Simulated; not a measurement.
# What r²SCAN and CCSD(T) cost for CHB2FO

CHB2FO (SMILES OB=C=BF) has 6 atoms, and is taken here as neutral and with spin multiplicity 1. A run at the CCSD(T)/def2-TZVP level (161 basis functions) took 31 s, on 2 threads of an Intel Xeon Platinum 8259CL (Cascade Lake). Every run below took under a minute.

Neighbour distances: B–F 1.29 Å, B–O 1.32 Å, B–C 1.36 to 1.37 Å, O–H 0.97 Å. Single points, computed with an electronic-structure code. Each one ran with 2 threads of an Intel Xeon Platinum 8259CL (Cascade Lake).

| Method | Basis | Energy (hartree) | Correlation energy (hartree) | HOMO–LUMO gap (eV) | Dipole (D) | Wall time | Notes |
| --- | --- | --- | --- | --- | --- | --- | --- |
| PBE0 | def2-TZVPD (200 functions) | −263.31726 | – | 6.15 | 2.36 | 4.2 s | also forces |
| CCSD(T) | def2-TZVP (161 functions) | −263.10545 | −0.84398 | – | – | 31 s | 5 frozen orbitals |

No cost ratio is given, since the runs differ in settings.

Another geometry was used too. Neighbour distances: B–F 1.30 Å, B–O 1.30 Å, B–C 1.36 to 1.37 Å, O–H 0.95 Å. Single point, computed with an electronic-structure code. Settings: def2-SVP (75 functions); no search from other starts. r²SCAN-D4 took 0.99 s on 2 threads of an Intel Xeon Platinum 8259CL (Cascade Lake). Result: energy −263.16541 hartree, HOMO–LUMO gap 4.72 eV.

The CCSD(T)/def2-TZVP run was launched with `dft run input.yaml --threads 2 --pin off --max-ram 4350MiB --events-out events.jsonl --progress --plain --runs-dir runs`.

Each time is the wall time of a single run on a host shared with other jobs, which makes it rough. The times of the program are those of a development build of December 2026. Unless noted, its times include a search for a lower state from other starts. The results hold for the settings shown, and need not be converged.
